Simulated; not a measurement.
# What HF and r²SCAN cost for SiPNH2O

SiPNH2O (SMILES O=[SiH][NH+]=[P-]) has 6 atoms, and is taken here as neutral and with spin multiplicity 1. A run at the r²SCAN-D4/def2-SVP level (74 basis functions) needed 4.2 s, on 1 thread of an AMD EPYC (Zen 3). Every run below took under ten seconds.

Neighbour distances include: P–N 1.66 Å, Si–O 1.50 Å, Si–N 1.75 Å, Si–H 1.45 Å. Single points, run with an electronic-structure code. Hardware for each run: 1 thread of an AMD EPYC (Zen 3).
- r²SCAN-D4 (def2-SVP, 74 functions; no search from other starts): 4.2 s; energy −761.54756 hartree
- HF (STO-3G, 30 functions): 0.68 s; energy −751.12564 hartree

No ratio is drawn from the two times, since the runs differ in settings.

The r²SCAN-D4/def2-SVP run was launched with `dft run input.yaml --threads 1 --pin off --max-ram 2610MiB --events-out events.jsonl --progress --plain --runs-dir runs`.

Each time is the wall time of a single run on a host shared with other jobs, which makes it rough. The times of the program are those of a development build of December 2026. Unless noted, its times include a search for a lower state from other starts. The results hold for the settings shown, and need not be converged.
